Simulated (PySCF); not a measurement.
# C8H8N2 at 2 levels of theory: results, times and hardware

C8H8N2 (SMILES Cc1ccc(C#N)c(N)c1) has 18 atoms, and is taken here as neutral and with spin multiplicity 1. A run at the PBE0/def2-SVPD level (264 basis functions) finished in 61 s in PySCF, on 1 thread of an Intel Xeon at 2.5 GHz. Every run below took under five minutes.

Neighbour distances: C–N 1.16 to 1.36 Å, C–C 1.38 to 1.50 Å, N–H 1.01 Å, C–H 1.09 to 1.10 Å. NMR calculation with field gradients and fields on a grid, run with PySCF 2.14.0 (with in-house routines). Settings: pcSseg-1 (210 functions); density fitting; continuum solvent, chloroform. ωB97X-D took 2.4 min on 1 thread of an Intel Xeon at 2.5 GHz. Result: mean C shielding 67.6 ppm, mean H shielding 26.74 ppm, HOMO–LUMO gap 8.47 eV.

The geometry is the same as above. Single point, computed with PySCF 2.14.0 (with in-house routines). Settings: def2-SVPD (264 functions); density fitting; continuum solvent, chloroform. PBE0 took 61 s on 1 thread of an Intel Xeon at 2.5 GHz. Result: energy −418.40826 hartree, HOMO–LUMO gap 5.07 eV, dipole 5.98 D.

Each time is the wall time of a single run on a shared host, where other jobs can slow it. Results belong to these settings; their convergence is not shown here.
